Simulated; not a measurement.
The cost of calculations on InNHO

InNHO (SMILES [NH]1[O+]=[In-2]1) has 4 atoms, and is taken here with a charge of −1 and with spin multiplicity 1. A run at the CCSD(T)/def2-TZVPPD level (150 basis functions) finished in 54 s, on 1 thread of an Arm Neoverse V2.

Neighbour distances: In–O 2.15 Å, In–N 2.22 Å, N–O 1.46 Å, N–H 1.03 Å. Single points, computed with an electronic-structure code. Settings: core potential. Each run used 1 thread of an Arm Neoverse V2.

Method   Basis                        Energy (hartree)  Correlation energy (hartree)  HOMO–LUMO gap (eV)  Wall time  Notes
PBE0     def2-TZVPD (142 functions)   −320.59733        –                             2.73                3.6 s      also forces
CCSD(T)  def2-TZVPPD (150 functions)  −319.86791        −0.78700                      –                   54 s       6 frozen orbitals

No cost ratio is given, since the runs differ in settings. The highest filled level lies above zero in at least one run, where the extra charge is then held only by the finite basis.

Another geometry was used too. Neighbour distances: In–O 2.05 Å, In–N 2.12 Å, N–O 1.50 Å, N–H 1.03 Å. Single point, computed with an electronic-structure code. Settings: def2-SVPD (83 functions); no search from other starts; core potential. r²SCAN-D4 took 1.6 s on 1 thread of an Arm Neoverse V2. Result: energy −320.58927 hartree.

The CCSD(T)/def2-TZVPPD run was launched with:
    dft run input.yaml --threads 1 --pin off --max-ram 2610MiB --events-out events.jsonl --progress --plain --runs-dir runs

Times are wall-clock times, each measured once on a host shared with other jobs, which makes it rough. The times of the program are those of a development build of December 2026. Unless noted, its times include a search for a lower state from other starts. The results hold for the settings shown, and need not be converged.
